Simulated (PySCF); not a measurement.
# C3H4F3N3Si at 2 levels of theory: results, times and hardware

C3H4F3N3Si (SMILES FC(F)(F)c1cnn([SiH3])n1) has 14 atoms, and is taken here as neutral and with spin multiplicity 1. An NMR calculation at the PBE0/pcSseg-1 level (197 basis functions) needed 31 s in PySCF, on 1 thread of an AMD EPYC 9R14 (Zen 4).

Neighbour distances include: Si–N 1.78 Å, C–F 1.34 Å, N–N 1.31 to 1.32 Å, C–N 1.32 to 1.33 Å. NMR calculations, computed with PySCF 2.14.0 (with in-house routines). Settings: density fitting.
- CAM-B3LYP (ANO-RCC-VDZP, 164 functions): 4.2 min on 1 thread of an Intel Xeon at 2.5 GHz; mean C shielding 50.0 ppm, mean H shielding 25.75 ppm, HOMO–LUMO gap 10.04 eV
- PBE0 (pcSseg-1, 197 functions; also field gradients and fields on a grid): 31 s on 1 thread of an AMD EPYC 9R14 (Zen 4); mean C shielding 46.6 ppm, mean H shielding 25.63 ppm, HOMO–LUMO gap 7.60 eV

No cost ratio is given, since the runs differ in hardware and settings.

Each time is the wall time of a single run on a host shared with other jobs, which makes it rough. The results hold for the settings shown, and need not be converged.
